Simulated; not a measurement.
# GeSi3O8 at 4 levels of theory: results, times and hardware

The system is a crystal of composition GeSi3O8. A run at the HSE06 level (12 atoms, 4×4×4 k mesh) took 66 s, on one NVIDIA H100 GPU and 2 threads of an AMD EPYC 7R13 (Zen 3). Every run below took under five minutes.

Cell: 12 atoms, space group P2, edges of 4.555, 4.132 and 5.105 Å, angles of 90°, 90° and 90.6°, 8.01 Å³ per atom. Single points with forces, stress and bands on a path, run with an electronic-structure code. Settings: no spin polarisation. Each run used one NVIDIA H100 GPU and 2 threads of an AMD EPYC 7R13 (Zen 3).
- PBE (plane waves to 420 eV with PAW; 6×6×6 mesh): 13 s; gap 4.40 eV, pressure 10.2 GPa, largest force 0.226 eV/Å
- r²SCAN (plane waves to 500 eV with PAW; 6×6×6 mesh; also fields on a grid): 15 s; gap 5.21 eV, pressure 0.0 GPa, largest force 0.002 eV/Å
- HSE06 (plane waves to 420 eV with PAW; 4×4×4 mesh): 66 s; gap 6.40 eV, pressure −1.9 GPa, largest force 0.077 eV/Å
- PBE0 (plane waves to 420 eV with PAW; 4×4×4 mesh): 64 s; gap 7.16 eV, pressure −1.9 GPa, largest force 0.074 eV/Å

No ratio to PBE is drawn for r²SCAN, HSE06 or PBE0, since the runs differ in settings.

Starting cell: 12 atoms, space group P2, edges of 4.603, 4.180 and 5.164 Å, angles of 90°, 90° and 90.7°, 8.28 Å³ per atom. Relaxation of cell and atoms, run with an electronic-structure code. Settings: plane waves to 500 eV with PAW; a 6×6×4 k mesh; no spin polarisation. r²SCAN took 27 s on one NVIDIA H100 GPU and 2 threads of an AMD EPYC 7R13 (Zen 3). Result: relaxed volume 8.01 Å³/atom, gap 5.21 eV.

Each time is the wall time of a single run on a host shared with other jobs, which makes it rough. Other jobs may have used the GPU too. The program was a development build of December 2026, and later builds may differ in speed. Gaps are read on the k mesh, which can miss the band edges. Results belong to these settings; their convergence is not shown here.
